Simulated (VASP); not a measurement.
# GaP (F-43m) in VASP: further runs

One crystal, GaP, is run at these levels: PBE, PBEsol, LDA; tasks: phonons, elastic constants.

Program: VASP 6.6.1. These are calculated values, not measurements. Logs are shortened: lines on timing, memory, paths and dates and some standing lists are left out, and cuts for length are marked.

## Step 1: The crystal as given

Symmetry: F-43m, No. 216, cubic system. The conventional cell has a = 5.451 Å, b = 5.451 Å, c = 5.451 Å, α = 90.00°, β = 90.00°, γ = 90.00°. Around Ga (site symmetry -43m) lie 4 P at 2.36 Å. P (site symmetry -43m) is surrounded by 4 Ga at 2.36 Å.

## Step 2: Phonons, PBE

File INCAR:

```
  PREC = Accurate
  ENCUT = 520
  EDIFF = 1E-8
  ISMEAR = -1
  SIGMA = 0.05
  LREAL = False
  LASPH = True
  NELM = 60
  ALGO = Normal
  ISIF = 2
  LWAVE = False
  LCHARG = False
  GGA = PE
  IBRION = 8
  NSW = 1
```

File KPOINTS:

```
Automatic mesh
0
Gamma
  8 8 8
```

File POSCAR:

```
GaP
1.0
    0.0000000000      2.7252500000      2.7252500000
    2.7252500000      0.0000000000      2.7252500000
    2.7252500000      2.7252500000      0.0000000000
Ga P
1 1
Direct
    0.0000000000      0.0000000000      0.0000000000
    0.7500000000      0.7500000000      0.7500000000
```

Potentials or basis: VASP PAW PBE potentials, release 64 (Ga_d, P).

Launch:

```
> cat potpaw_PBE.64/Ga_d/POTCAR potpaw_PBE.64/P/POTCAR > POTCAR
> mpirun -np 1 vasp_std > vasp.out
```

OUTCAR:

```text
PREC = Accurate
   ENCUT = 520
   EDIFF = 1E-8
   ISMEAR = -1
   LREAL = False
   LASPH = True
   NELM = 60
   ISIF = 2
   GGA = PE
   IBRION = 8
   NSW = 1

 ion  position               nearest neighbor table
   1  0.000  0.000  0.000-   2 2.36   2 2.36   2 2.36   2 2.36
   2  0.750  0.750  0.750-   1 2.36   1 2.36   1 2.36   1 2.36

  LATTYP: Found a face centered cubic cell.
 ALAT       =     5.4505000000

  Lattice vectors:

 A1 = (   0.0000000000,   2.7252500000,   2.7252500000)
 A2 = (   2.7252500000,   0.0000000000,   2.7252500000)
 A3 = (   2.7252500000,   2.7252500000,   0.0000000000)

Analysis of symmetry for initial positions (statically):
=====================================================================
 Subroutine PRICEL returns:
 Original cell was already a primitive cell.

 Routine SETGRP: Setting up the symmetry group for a
 face centered cubic supercell.

 Subroutine GETGRP returns: Found 24 space group operations
 (whereof 24 operations were pure point group operations)
 out of a pool of 48 trial point group operations.

The static configuration has the point symmetry T_d .

Analysis of symmetry for dynamics (positions and initial velocities):
=====================================================================
 Subroutine PRICEL returns:
 Original cell was already a primitive cell.

 Routine SETGRP: Setting up the symmetry group for a
 face centered cubic supercell.

 Subroutine GETGRP returns: Found 24 space group operations
 (whereof 24 operations were pure point group operations)
 out of a pool of 48 trial point group operations.

The dynamic configuration has the point symmetry T_d .

 Subroutine INISYM returns: Found 24 space group operations
 (whereof 24 operations are pure point group operations),
 and found     1 'primitive' translations

----------------------------------------------------------------------------------------

                                     Primitive cell

  volume of cell :      40.4808

  direct lattice vectors                    reciprocal lattice vectors
     0.000000000  2.725250000  2.725250000    -0.183469406  0.183469406  0.183469406
     2.725250000  0.000000000  2.725250000     0.183469406 -0.183469406  0.183469406
     2.725250000  2.725250000  0.000000000     0.183469406  0.183469406 -0.183469406

  length of vectors
     3.854085511  3.854085511  3.854085511     0.317778334  0.317778334  0.317778334

  position of ions in fractional coordinates (direct lattice)
     0.000000000  0.000000000  0.000000000
     0.750000000  0.750000000  0.750000000

  ion indices of the primitive-cell ions
   primitive index   ion index
                 1           1
                 2           2

----------------------------------------------------------------------------------------

 KPOINTS: Automatic mesh

Automatic generation of k-mesh.
 Grid dimensions read from file:
 generate k-points for:    8    8    8

 Generating k-lattice:

  Cartesian coordinates                     Fractional coordinates (reciprocal lattice)
    -0.022933676  0.022933676  0.022933676     0.125000000  0.000000000  0.000000000
     0.022933676 -0.022933676  0.022933676     0.000000000  0.125000000  0.000000000
     0.022933676  0.022933676 -0.022933676     0.000000000  0.000000000  0.125000000

  Length of vectors
     0.039722292  0.039722292  0.039722292

  Shift w.r.t. Gamma in fractional coordinates (k-lattice)
     0.000000000  0.000000000  0.000000000

 Subroutine IBZKPT returns following result:
 ===========================================

 Found     29 irreducible k-points:

 Following reciprocal coordinates:
            Coordinates               Weight
  0.000000  0.000000  0.000000      1.000000
  0.125000  0.000000  0.000000      8.000000
  0.250000  0.000000  0.000000      8.000000
  0.375000  0.000000  0.000000      8.000000
  0.500000  0.000000  0.000000      4.000000
  0.125000  0.125000  0.000000      6.000000
[... 16 lines left out ...]
  0.500000  0.250000  0.125000     48.000000
 -0.375000  0.250000  0.125000     24.000000
 [... further k-points ...]
   k-points           NKPTS =     29   k-points in BZ     NKDIM =     29   number of bands    NBANDS=     13
   number of dos      NEDOS =    301   number of ions     NIONS =      2
   total plane-waves  NPLWV =  27000
   dimension x,y,z NGX =    30 NGY =   30 NGZ =   30
   dimension x,y,z NGXF=    60 NGYF=   60 NGZF=   60
   ions per type =               1   1
   NGX,Y,Z   is equivalent  to a cutoff of  12.94, 12.94, 12.94 a.u.
   NGXF,Y,Z  is equivalent  to a cutoff of  25.88, 25.88, 25.88 a.u.
 SYSTEM =  unknown system
   PREC   = accura    normal or accurate (medium, high low for compatibility)
   ISTART =      0    job   : 0-new  1-cont  2-samecut
   ICHARG =      2    charge: 1-file 2-atom 10-const
   ISPIN  =      1    spin polarized calculation?
   LNONCOLLINEAR =      F non collinear calculations
   LSORBIT =      F    spin-orbit coupling
   LASPH  =      T    aspherical Exc in radial PAW
   ENCUT  =  520.0 eV  38.22 Ry    6.18 a.u.   7.17  7.17  7.17*2*pi/ulx,y,z
   NELM   =     60;   NELMIN=  2; NELMDL= -5     # of ELM steps
   EDIFF  = 0.1E-07   stopping-criterion for ELM
   LREAL  =      F    real-space projection
   EDIFFG = 0.1E-06   stopping-criterion for IOM
   NSW    =      1    number of steps for IOM
   IBRION =      8    ionic relax: 0-MD 1-quasi-New 2-CG
   NFREE  =      0    steps in history (QN), initial steepest desc. (CG)
   ISIF   =      2    stress and relaxation
   ISYM   =      2    0-nonsym 1-usesym 2-fastsym
   POTIM  = 0.5000    time-step for ionic-motion
   TEBEG  =    0.0;   TEEND  =   0.0 temperature during run
   PSTRESS=    0.0 pullay stress
   NELECT =      18.0000    total number of electrons
   NUPDOWN=      -1.0000    fix difference up-down
   EMIN   =  10.00;   EMAX   =-10.00  energy-range for DOS
   EFERMI =   0.00;   METHOD = LEGACY
   ISMEAR =    -1;   SIGMA  =   0.05  broadening in eV -4-tet -1-fermi 0-gaus
   EFERMI_NEDOS =   21; number of points for ismear=-14 and -15
   IALGO  =     38    algorithm
   IMIX   =      4    mixing-type and parameters
     AMIX     =   0.40;   BMIX     =  1.00
     AMIX_MAG =   1.60;   BMIX_MAG =  1.00
  volume/ion in A,a.u.               =      20.24       136.59
  Fermi-wavevector in a.u.,A,eV,Ry     =   1.249538  2.361284 21.243377  1.561344
  Thomas-Fermi vector in A             =   2.383574
   LORBIT       =      0    0 simple, 1 ext, 2 COOP (PROOUT), +10 PAW based schemes
   GGA     = PE    functional components
   LHFCALC =     F    Hartree Fock is set to
   AEXX    =    0.0000 exact exchange contribution
   IVDW    =     0    specifies the selected vdW correction
   LEPSILON=     F    determine dielectric tensor
   LRPA    =     F    only Hartree local field effects (RPA)
 non-spin polarized calculation
  energy-cutoff  :      520.00
  volume of cell :       40.48
 maximum number of plane-waves:      1106
 NGX is ok and might be reduce to    30
   NGX = 15   NGY = 15   NGZ = 15

--------------------------------------- Ionic step        1  -------------------------------------------

 number of electron      17.9999989 magnetization

 Free energy of the ion-electron system (eV)
  ---------------------------------------------------
  ext. energy  EPLUGINS =         0.00000000
  ---------------------------------------------------
  free energy    TOTEN  =        -9.11612144 eV

  energy without entropy =       -9.11612143  energy(sigma->0) =       -9.11612143

 E-fermi :   5.4420     XC(G=0):  -9.8328

 val. band max:        4.6525295721   @ k =   0.0000   0.0000   0.0000
 cond. band min:       6.2942714214   @ k =   0.3750   0.3750   0.0000
 fundamental gap:      1.6417418493
 Fermi energy:         5.4420182874

 k-point     1 :       0.0000    0.0000    0.0000
  band No.  band energies     occupation
      1      -9.8988      2.00000
      2      -9.8988      2.00000
      3      -9.8988      2.00000
      4      -9.7991      2.00000
      5      -9.7991      2.00000
      6      -7.8392      2.00000
      7       4.6525      2.00000
      8       4.6525      2.00000
      9       4.6525      2.00000
     10       6.4789      0.00000
     11       8.5418      0.00000
     12       8.5418      0.00000
     13       8.5418      0.00000
[... 354 lines left out ...]
  band No.  band energies     occupation
      1      -9.9869      2.00000
      2      -9.8679      2.00000
      3      -9.8558      2.00000
      4      -9.8042      2.00000
      5      -9.7917      2.00000
      6      -5.3673      2.00000
      7      -1.7633      2.00000
      8       1.4605      2.00000
      9       2.7194      2.00000
     10       8.1095      0.00000
     11       8.9550      0.00000
     12      11.1116      0.00000
     13      12.5837      0.00000

 [... further k-points ...]
[... 5 lines left out ...]
  --------------------------------------------------------------------------------------
  -------------------------------------------------------------------------------------
  Total        0.6256648      0.6256648      0.6256648     -0.0000000      0.0000000     -0.0000000
  in kB       24.7630014     24.7630014     24.7630014     -0.0000000      0.0000000     -0.0000000
  external PRESSURE =      24.7630014 kB  Pullay stress =       0.0000000 kB

 VOLUME and BASIS-vectors are now :
 -----------------------------------------------------------------------------
  energy-cutoff  :      520.00
  volume of cell :       40.48
      direct lattice vectors                 reciprocal lattice vectors
     0.000000000  2.725250000  2.725250000    -0.183469406  0.183469406  0.183469406
     2.725250000  0.000000000  2.725250000     0.183469406 -0.183469406  0.183469406
     2.725250000  2.725250000  0.000000000     0.183469406  0.183469406 -0.183469406

 POSITION                                       TOTAL-FORCE (eV/Angst)
 -----------------------------------------------------------------------------------
      0.00000      0.00000      0.00000        -0.000000     -0.000000     -0.000000
      4.08788      4.08788      4.08788         0.000000      0.000000      0.000000
 -----------------------------------------------------------------------------------
    total drift:                               -0.000002     -0.000002     -0.000002

  FREE ENERGIE OF THE ION-ELECTRON SYSTEM (eV)
  ---------------------------------------------------
  free  energy   TOTEN  =        -9.1161214350 eV

  energy  without entropy=       -9.1161214319  energy(sigma->0) =       -9.11612143

[... ionic steps 2 to 3 ...]

--------------------------------------- Ionic step        4  -------------------------------------------

------------------------ aborting loop because EDIFF is reached ----------------------------------------

[... ionic steps 5 to 6 ...]

--------------------------------------- Ionic step        7  -------------------------------------------

 Free energy of the ion-electron system (eV)
  ---------------------------------------------------
  ---------------------------------------------------
  free energy    TOTEN  =        -0.04790611 eV

  energy without entropy =       -0.04790611

------------------------ aborting loop because EDIFF is reached ----------------------------------------

 INTERNAL STRAIN TENSOR  FOR ION    2  DIRECTION 1   (eV/Angst):
 -----------------------------------------------------------------------------
    -0.00756  0.00000  0.00000
     0.00000  0.00561  7.43566
     0.00000  7.43566  0.00561

 INTERNAL STRAIN TENSOR FOR ION    2 for displacements in x,y,z  (eV/Angst):
          X           Y           Z          XY          YZ          ZX
  --------------------------------------------------------------------------------
  x     0.00000    -0.00000    -0.00000     0.00000     7.43566     0.00000
  y     0.00000     0.00000     0.00000     0.00000     0.00000     7.43566
  z    -0.00000    -0.00000     0.00000     7.43566     0.00000     0.00000

 SECOND DERIVATIVES (NOT SYMMETRIZED)
 ------------------------------------
               1X          1Y          1Z          2X          2Y          2Z
  1X   -10.003955    0.000000    0.000000   10.003955    0.000000    0.000000
  1Y     0.000000  -10.003955    0.000000    0.000000   10.003955    0.000000
  1Z     0.000000    0.000000  -10.003955    0.000000    0.000000   10.003955
  2X    10.014264    0.000000    0.000000  -10.014264    0.000000    0.000000
  2Y     0.000000   10.014264    0.000000    0.000000  -10.014264    0.000000
  2Z     0.000000    0.000000   10.014264    0.000000    0.000000  -10.014264

 Eigenvectors and eigenvalues of the dynamical matrix
 ----------------------------------------------------

   1 f  =   10.681029 THz    67.110882 2PiTHz  356.280764 cm-1    44.173165 meV
             X         Y         Z           dx          dy          dz
      0.000000  0.000000  0.000000     0.554416   -0.000000   -0.000000
      4.087875  4.087875  4.087875    -0.832240    0.000000   -0.000000
[... 21 lines left out ...]
   6 f/i=    0.002538 THz     0.015946 2PiTHz    0.084657 cm-1     0.010496 meV
             X         Y         Z           dx          dy          dz
      0.000000  0.000000  0.000000     0.732110    0.161707   -0.361232
      4.087875  4.087875  4.087875     0.487712    0.107725   -0.240643

--------------------------------------------------------------------------------------------------------

 ELASTIC MODULI CONTR FROM IONIC RELAXATION (kBar)
 Direction    XX          YY          ZZ          XY          YZ          ZX
 --------------------------------------------------------------------------------
 XX          -0.0000      0.0000      0.0000      0.0000     -0.0000     -0.0000
 YY           0.0000     -0.0000      0.0000      0.0000      0.0000     -0.0000
 ZZ           0.0000      0.0000     -0.0000     -0.0000      0.0000     -0.0000
 XY           0.0000      0.0000     -0.0000   -216.5964      0.0000     -0.0000
 YZ          -0.0000      0.0000      0.0000      0.0000   -216.5964     -0.0000
 ZX          -0.0000     -0.0000     -0.0000     -0.0000     -0.0000   -216.5964
 --------------------------------------------------------------------------------
```

Wall time 4.6 min (1 thread of AMD EPYC 7R43 (Zen 3), shared host); peak memory 0.24 GiB.

What came out:

```
Highest phonon frequency at Γ, LO-TO splitting left out : 356 cm⁻¹
```

Phonon frequencies in cm⁻¹ (negative: imaginary):
```csv
q point,frequencies
"(0.000, 0.000, 0.000)",0 0 0 356 356 356
```

Caveat: the atoms weren't relaxed first, which shifts response properties.

## Step 3: Phonons, PBEsol

File INCAR:

```
PREC = Accurate
ENCUT = 520
EDIFF = 1E-8
ISMEAR = -1
SIGMA = 0.05
LREAL = F
LASPH = T
NELM = 60
ALGO = Normal
ISIF = 2
LWAVE = F
LCHARG = F
GGA = PS
IBRION = 8
NSW = 1
```

KPOINTS is that of step 2.

POSCAR is that of step 2.

Potentials or basis: VASP PAW PBE potentials, release 64 (Ga_d, P).

Launch:

```
> cat potpaw_PBE.64/Ga_d/POTCAR potpaw_PBE.64/P/POTCAR > POTCAR
> mpirun -np 1 vasp_std > vasp.out
```

OUTCAR:

```text
PREC = Accurate
   ENCUT = 520
   EDIFF = 1E-8
   ISMEAR = -1
   LREAL = F
   LASPH = T
   NELM = 60
   ISIF = 2
   GGA = PS
   IBRION = 8
   NSW = 1

 ion  position               nearest neighbor table
   1  0.000  0.000  0.000-   2 2.36   2 2.36   2 2.36   2 2.36
   2  0.750  0.750  0.750-   1 2.36   1 2.36   1 2.36   1 2.36

  LATTYP: Found a face centered cubic cell.
 ALAT       =     5.4505000000

  Lattice vectors:

[... 641 lines left out ...]
               1X          1Y          1Z          2X          2Y          2Z
  1X    -9.799369    0.000000    0.000000    9.799369    0.000000    0.000000
  1Y     0.000000   -9.799369    0.000000    0.000000    9.799369    0.000000
  1Z     0.000000    0.000000   -9.799369    0.000000    0.000000    9.799369
  2X     9.809583    0.000000    0.000000   -9.809583    0.000000    0.000000
  2Y     0.000000    9.809583    0.000000    0.000000   -9.809583    0.000000
  2Z     0.000000    0.000000    9.809583    0.000000    0.000000   -9.809583

 Eigenvectors and eigenvalues of the dynamical matrix
 ----------------------------------------------------

   1 f  =   10.571291 THz    66.421383 2PiTHz  352.620324 cm-1    43.719329 meV
             X         Y         Z           dx          dy          dz
      0.000000  0.000000  0.000000    -0.554413    0.000000   -0.000000
      4.087875  4.087875  4.087875     0.832241   -0.000000   -0.000000
[... 21 lines left out ...]
   6 f/i=    0.002541 THz     0.015965 2PiTHz    0.084753 cm-1     0.010508 meV
             X         Y         Z           dx          dy          dz
      0.000000  0.000000  0.000000     0.445805   -0.683934    0.161611
      4.087875  4.087875  4.087875     0.296981   -0.455616    0.107660

--------------------------------------------------------------------------------------------------------

 ELASTIC MODULI CONTR FROM IONIC RELAXATION (kBar)
 Direction    XX          YY          ZZ          XY          YZ          ZX
 --------------------------------------------------------------------------------
 XX          -0.0000     -0.0000      0.0000      0.0000     -0.0000      0.0000
 YY          -0.0000     -0.0000     -0.0000      0.0000      0.0000      0.0000
 ZZ           0.0000     -0.0000     -0.0000     -0.0000      0.0000      0.0000
 XY           0.0000      0.0000     -0.0000   -196.0615      0.0000      0.0000
 YZ          -0.0000      0.0000      0.0000      0.0000   -196.0615      0.0000
 ZX           0.0000      0.0000      0.0000      0.0000      0.0000   -196.0615
 --------------------------------------------------------------------------------
```

OSZICAR:

```text
N       E                     dE             d eps       ncg     rms          rms(c)
DAV:   1     0.797167749097E+02    0.79717E+02   -0.92963E+03   762   0.197E+03
DAV:   2    -0.399584125892E+01   -0.83713E+02   -0.80892E+02   839   0.343E+02
DAV:   3    -0.100851162233E+02   -0.60893E+01   -0.60562E+01   929   0.756E+01
[... 47 lines left out ...]
RMM:   7    -0.474112872247E-01   -0.36103E-05    0.44062E-07  4897   0.392E-03    0.160E-03
RMM:   8    -0.474087801127E-01    0.25071E-05    0.48761E-07  4856   0.141E-03    0.942E-05
RMM:   9    -0.474082419365E-01    0.53818E-06    0.20108E-08  4865   0.424E-04    0.111E-04
RMM:  10    -0.474081125180E-01    0.12942E-06    0.23965E-08  4822   0.145E-04    0.882E-06
RMM:  11    -0.474081726195E-01   -0.60101E-07    0.91960E-09  4901   0.563E-05    0.488E-06
RMM:  12    -0.474081764980E-01   -0.38785E-08    0.48688E-09  4916   0.231E-05    0.633E-07
 Linear response finished
```

It took 5.3 min on 1 thread of AMD EPYC 7R43 (Zen 3), shared host; peak memory 0.25 GiB.

What came out:

- Highest phonon frequency at Γ, LO-TO splitting left out: 353 cm⁻¹

Phonon frequencies in cm⁻¹ (negative: imaginary):
```
              q point        frequencies
(0.000, 0.000, 0.000)  0 0 0 353 353 353
```

Caveat: the PAW data sets were made with another functional, which shifts forces and pressure a little.

## Step 4: Elastic constants, PBE

File INCAR:

```
SYSTEM = GaP
PREC = Accurate ; ENCUT = 600
EDIFF = 1E-8 ; ISMEAR = -1
SIGMA = 0.05 ; LREAL = .FALSE.
LASPH = .TRUE. ; NELM = 100
ALGO = Normal ; ISIF = 3
LWAVE = .FALSE. ; LCHARG = .FALSE.
GGA = PE ; IBRION = 6
NFREE = 2 ; POTIM = 0.015
NSW = 1
```

File KPOINTS:

```
regular mesh
0
G
  6 6 6
  0 0 0
```

POSCAR is that of step 3.

Launch:

```
> cat potpaw_PBE.64/Ga_d/POTCAR potpaw_PBE.64/P/POTCAR > POTCAR
> mpirun -np 1 vasp_std > vasp.out
```

Wall time 9.4 min (1 thread of AMD EPYC 7R43 (Zen 3), shared host); peak memory 0.19 GiB.

It converged, with:

```yaml
Elastic_constants_C11_C12_C44: 137, 63, 67 GPa
Voigt_bulk_modulus: 88 GPa
Highest_phonon_frequency_at_Γ_LO-TO_splitting_left_out: 357 cm⁻¹
```

Phonon frequencies in cm⁻¹ (negative: imaginary):
```
              q point        frequencies
(0.000, 0.000, 0.000)  0 0 0 357 357 357
```

Elastic tensor in Voigt notation (GPa, in the Cartesian axes of the cell as first typed):
```
137  63  63   0   0   0
 63 137  63   0   0   0
 63  63 137   0   0   0
  0   0   0  67   0   0
  0   0   0   0  67   0
  0   0   0   0   0  67
```

Clamped-ion elastic tensor (GPa):
```
137  63  63   0   0   0
 63 137  63   0   0   0
 63  63 137   0   0   0
  0   0   0  91   0   0
  0   0   0   0  91   0
  0   0   0   0   0  91
```

On the elastic constants: the cell is under a pressure of 2.5 GPa, the mean of the first three numbers on the first "in kB" line of OUTCAR. That line isn't among those quoted here. By the convention of its IBRION = 6 tables, VASP leaves the pressure out of the nine constants of the upper-left block (C11, C12, …, C33). The slopes of stress against strain, which give the moduli and decide stability, include it. So 2.5 GPa was added to those nine, and the others, such as C44, are unchanged. That makes C11 137 GPa in place of 134, and the Voigt bulk modulus 88 GPa in place of 85.

Caveat: the cell is under stress, which shifts elastic constants.

(Part 1 of 2 ends here.)
